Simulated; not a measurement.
# W2O6 at 7 levels of theory: results, times and hardware

W2O6 has 8 atoms, and is taken here with a charge of +1 and with spin multiplicity 2. A run at the RPA@PBE/def2-TZVP level (266 basis functions) took 31 s, on 4 threads of an Arm Neoverse V1, building on an earlier run.

Neighbour distances: W–W 2.92 Å, W–O 1.73 to 1.93 Å. Single points, run with an electronic-structure code. Settings: def2-TZVP (266 functions); unrestricted; no search from other starts; core potential; started from an earlier run. Each one ran with 4 threads of an Arm Neoverse V1.

| Method | Energy (hartree) | Correlation energy (hartree) | Wall time | Notes |
| --- | --- | --- | --- | --- |
| LDA | −582.35346 | – | 4.0 s |  |
| PBE-D4 | −585.37945 | – | 8.5 s |  |
| r²SCAN-D4 | −585.57847 | – | 23 s |  |
| B3LYP-D4 | −585.71806 | – | 25 s | also forces |
| PBE0-D4 | −585.16224 | – | 46 s |  |
| MP2 | −584.23752 | −2.23910 | 23 s | 6 frozen orbitals |
| RPA@PBE | −585.02758 | −3.28478 | 31 s | 6 frozen orbitals |

No ratio to PBE-D4 is drawn for the higher levels, because of different settings or a start from an earlier run. ⟨S²⟩ of the unrestricted determinant reaches 1.12, against 0.75 for a pure spin state.

The RPA@PBE run was launched with `dft run in.yaml --threads 4 --pin off --events-out ev --progress --plain --max-ram 4787MiB`.

Each time is the wall time of a single run on a host shared with other jobs, which makes it rough. The times of the program are those of a development build of December 2026. The results hold for the settings shown, and need not be converged.
